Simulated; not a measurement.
# C3 at 12 levels of theory: results, times and hardware

C3 has 3 atoms, and is taken here with a charge of −1 and with spin multiplicity 2. A run at the CCSD(T)/def2-TZVPPD level (111 basis functions) needed 11 s, on 4 threads of an Arm Neoverse V2, building on an earlier run. Every run below took under five minutes.

Neighbour distances: C–C 1.30 Å. Single points, computed with an electronic-structure code. Settings: unrestricted; no search from other starts. Each run used 4 threads of an Arm Neoverse V2.

| Method | Basis | Energy (hartree) | Correlation energy (hartree) | Wall time | Notes |
| --- | --- | --- | --- | --- | --- |
| BLYP-D4 | def2-TZVPD (111 functions) | −114.14373 | – | 1.9 s | started from an earlier run |
| PBE-D4 | def2-TZVPD (111 functions) | −114.01561 | – | 5.0 s | started from an earlier run; also forces |
| B97M-V | def2-TZVPD (111 functions) | −114.17153 | – | 8.0 s | started from an earlier run |
| r²SCAN-D4 | def2-TZVPD (111 functions) | −114.09203 | – | 9.0 s | started from an earlier run |
| HF | def2-TZVPD (111 functions) | −113.45955 | – | 0.70 s | started from an earlier run |
| B3LYP-D4 | 6-31G (27 functions) | −114.06971 | – | 0.85 s |  |
| r²SCAN0-D4 | def2-TZVPD (111 functions) | −114.07291 | – | 2.5 s | started from an earlier run |
| r²SCANh-D4 | def2-TZVPD (111 functions) | −114.08408 | – | 2.3 s | started from an earlier run |
| MP2 | def2-TZVPD (111 functions) | −113.85196 | −0.39240 | 8.0 s | 3 frozen orbitals; started from an earlier run |
| RPA@PBE | def2-TZVPD (111 functions) | −114.10272 | −0.67952 | 7.5 s | 3 frozen orbitals; started from an earlier run |
| CCSD(T) | def2-TZVPPD (111 functions) | −113.90530 | −0.44575 | 11 s | 3 frozen orbitals; started from an earlier run |

No ratio to PBE-D4/def2-TZVPD is drawn for the higher levels, since the runs differ in settings. The highest filled level lies above zero in at least one run, where the extra charge is then held only by the finite basis.

Neighbour distances at the start: C–C 1.30 Å. Geometry optimisations, computed with an electronic-structure code. Settings: def2-TZVPPD (111 functions); unrestricted.

| Method | Energy (hartree) | Correlation energy (hartree) | Wall time | Hardware | Notes |
| --- | --- | --- | --- | --- | --- |
| PBE-D4 | −114.01589 | – | 11 s | 2 threads, Intel Xeon at 2.7 GHz |  |
| r²SCAN-D4 | −114.09206 | – | 15 s | 2 threads, Intel Xeon at 2.7 GHz |  |
| B3LYP-D4 | −114.17227 | – | 9.2 s | 2 threads, Intel Xeon at 2.7 GHz |  |
| B2PLYP | −114.06482 | – | 32 s | 2 threads, Intel Xeon at 2.7 GHz | 3 frozen orbitals |
| MP2 | −113.85197 | −0.39235 | 70 s | 1 thread, AMD EPYC (Zen 3) | 3 frozen orbitals |

No ratio to PBE-D4 is drawn for the higher levels, because of different hardware or settings or possibly different numbers of steps.

The CCSD(T)/def2-TZVPPD run was launched with `dft run in.yaml --threads 4 --pin off --events-out ev --progress --plain --max-ram 3916MiB`.

Times are wall-clock times, each measured once on a host shared with other jobs, which makes it rough. The times of the program are those of a development build of December 2026. Unless noted, its times include a search for a lower state from other starts. Results belong to these settings; their convergence is not shown here.
